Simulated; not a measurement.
# What PBE and BHLYP cost for CH4BNO

CH4BNO (SMILES NBC=O) has 8 atoms, and is taken here as neutral and with spin multiplicity 1. A geometry optimisation at the BHLYP/def2-SVP level (76 basis functions) took 29 s, on 1 thread of an Intel Xeon Platinum 8259CL (Cascade Lake). Every run below took under a minute.

Neighbour distances at the start include: C–O 1.31 Å, B–N 1.46 Å, B–C 1.55 Å, N–H 1.08 to 1.09 Å. Geometry optimisations, computed with an electronic-structure code. Settings: def2-SVP (76 functions).

| Method | Energy (hartree) | Dipole (D) | Wall time | Hardware | Notes |
| --- | --- | --- | --- | --- | --- |
| PBE-D4 | −194.97448 | 4.41 | 23 s | 1 thread, Arm Neoverse V2 |  |
| BHLYP | −195.10068 | 4.52 | 29 s | 1 thread, Intel Xeon Platinum 8259CL (Cascade Lake) | no search from other starts |

No ratio is drawn from the two times, since the runs differ in hardware and settings.

The BHLYP run was launched with `dft run input.yaml --threads 1 --pin off --max-ram 2048MiB --backend cpu --events-out ev --progress --plain --runs-dir out`.

Times are wall-clock times, each measured once on a host shared with other jobs, which makes it rough. The program was a development build of December 2026, and later builds may differ in speed. Unless noted, its times include a search for a lower state from other starts. The results hold for the settings shown, and need not be converged.
